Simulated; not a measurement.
# Timings for NbSi3H9SeO3: PBE, PBE0 and more

NbSi3H9SeO3 has 17 atoms, and is taken here as neutral and with spin multiplicity 3, which need not be its ground state. A run at the PBE0-D4/def2-SVP level (204 basis functions) took 37 s, on 4 threads of an Arm Neoverse V2.

Neighbour distances: Nb–Se 2.31 Å, Nb–O 1.89 Å, Si–O 1.70 Å, Si–H 1.50 Å. Single points, computed with an electronic-structure code. Settings: def2-SVP (204 functions); unrestricted; no search from other starts; core potential. Hardware for each run: 4 threads of an Arm Neoverse V2.
- PBE-D4 (started from an earlier run): 20 s; energy −3556.53874 hartree
- r²SCAN-D4 (started from an earlier run): 62 s; energy −3557.41118 hartree
- PBE0-D4: 37 s; energy −3556.66768 hartree

No ratio to PBE-D4 is drawn for r²SCAN-D4 or PBE0-D4, because of different settings or a start from an earlier run.

The PBE0-D4 run was launched with `dft run in.yaml --threads 4 --pin off --events-out ev --progress --plain --max-ram 4787MiB`.

Times are wall-clock times, each measured once on a host shared with other jobs, which makes it rough. The program was a development build of December 2026, and later builds may differ in speed. The results hold for the settings shown, and need not be converged.
